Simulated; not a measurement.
What PBE and PBE0 cost for Zn2O2

Zn2O2 has 4 atoms, and is taken here with a charge of −1 and with spin multiplicity 4, which need not be its ground state. A run at the PBE0-D4/def2-SVPD level (114 basis functions) finished in 7.2 s, on 4 threads of an Arm Neoverse V2.

Neighbour distances: Zn–Zn 2.82 Å, Zn–O 1.82 to 1.90 Å. Single points, computed with an electronic-structure code. Settings: unrestricted. Each one ran with 4 threads of an Arm Neoverse V2.

Method     Basis                      Energy (hartree)  Wall time  Notes
LDA        def2-TZVPPD                −3702.40840       20 s
PBE-D4     def2-TZVPPD                −3708.57947       41 s
r²SCAN-D4  def2-TZVPPD                −3709.16648       76 s
B3LYP-D4   def2-TZVPPD                −3709.36420       23 s
PBE0-D4    def2-SVPD (114 functions)  −3707.93107       7.2 s
ωB97M-V    def2-TZVPPD                −3709.01906       73 s
B2PLYP     def2-TZVPPD                −3708.60614       30 s       20 frozen orbitals

No ratio to PBE-D4/def2-TZVPPD is drawn for the higher levels, because of different settings or searches for a lower state.

The PBE0-D4/def2-SVPD run was launched with:
    dft run input.yaml --threads 4 --pin off --max-ram 10240MiB --backend cpu --events-out ev --progress --plain --runs-dir out

Times are wall-clock times, each measured once on a shared host, where other jobs can slow it. The program was a development build of December 2026, and later builds may differ in speed. Unless noted, its times include a search for a lower state from other starts. The results hold for the settings shown, and need not be converged.
